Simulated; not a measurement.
# What PBE and HSE06 cost for Ga12BO18

The system is a supercell of composition Ga12BO18. A run at the HSE06 level (31 atoms, 1×1×1 shifted k mesh) took 2.4 min, on 8 threads of an Arm Neoverse N1.

Cell: 31 atoms, edges of 9.250, 5.877 and 6.416 Å, angles of 103.3°, 103.9° and 90°, 10.61 Å³ per atom. Single points with forces, run with an electronic-structure code. Settings: spin-polarised; total moment held.
- LDA (plane waves to 420 eV with PAW (an earlier set); 1×1×1 shifted mesh): 10 s on one NVIDIA H100 GPU and 2 threads of an AMD EPYC 7R13 (Zen 3); gap 0.40 eV, largest force 0.401 eV/Å, net moment 1.00 μB
- PBE (plane waves to 420 eV with PAW (an earlier set); 2×2×2 shifted mesh): 8.4 s on one NVIDIA H100 GPU and 2 threads of an AMD EPYC 7R13 (Zen 3); gap 0.48 eV, largest force 0.155 eV/Å, net moment 1.00 μB
- r²SCAN (plane waves to 500 eV with PAW (an earlier set); 1×1×1 shifted mesh): 10 s on one NVIDIA H100 GPU and 2 threads of an AMD EPYC 7R13 (Zen 3); gap 1.05 eV, largest force 0.263 eV/Å, net moment 1.00 μB
- HSE06 (plane waves to 420 eV with PAW (an earlier set); 1×1×1 shifted mesh): 2.4 min on 8 threads of an Arm Neoverse N1; gap 1.84 eV, largest force 0.336 eV/Å, net moment 1.00 μB
- HSE06 (plane waves to 420 eV with PAW (an earlier set); 1×1×1 shifted mesh): 18 s on one NVIDIA H100 GPU and 2 threads of an AMD EPYC 7R13 (Zen 3); gap 1.84 eV, largest force 0.336 eV/Å, net moment 1.00 μB

No ratio to PBE is drawn for r²SCAN, HSE06 (CPU) or HSE06 (GPU), since the runs differ in hardware or settings. The gap is 1.44 eV wider with HSE06 (CPU) than with LDA. At one k point in this cell, the results of HSE06 (CPU) and HSE06 (GPU) may be off.

The HSE06 (CPU) run was launched with `dft run input.yaml --threads 8 --pin off --max-ram 18841MiB --backend cpu --events-out ev --progress --plain --runs-dir out`.

Each time is the wall time of a single run on a shared host, where other jobs can slow it. Other jobs may have used the GPU too. The times of the program are those of a development build of December 2026. With spin, its times can include a search for a lower state. Gaps lie between the cell's highest filled and lowest empty level on the k mesh. The 1×1×1 mesh is coarse, and a denser one would cost more. The results hold for the settings shown, and need not be converged.
